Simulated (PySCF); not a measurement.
# Timings for C6H13O: CAM-B3LYP and PBE0

C6H13O (SMILES COCC[C+](C)C) has 20 atoms, and is taken here with a charge of +1 and with spin multiplicity 1. An NMR calculation at the PBE0/pcSseg-1 level (184 basis functions) needed 28 s in PySCF, on 1 thread of an Arm Neoverse V1.

Neighbour distances: C–O 1.38 to 1.42 Å, C–C 1.44 to 1.60 Å, C–H 1.09 to 1.12 Å. NMR calculations, run with PySCF 2.14.0 (with in-house routines). Settings: density fitting. Each run used 1 thread of an Arm Neoverse V1.
- CAM-B3LYP (6-311G**, 204 functions): 37 s; mean C shielding 86.0 ppm, mean H shielding 28.21 ppm, HOMO–LUMO gap 7.06 eV
- PBE0 (pcSseg-1, 184 functions; also field gradients and a triplet excitation): 28 s; mean C shielding 85.1 ppm, mean H shielding 27.78 ppm, HOMO–LUMO gap 4.63 eV

No cost ratio is given, since the runs differ in settings.

Each time is the wall time of a single run on a shared host, where other jobs can slow it. The results hold for the settings shown, and need not be converged.
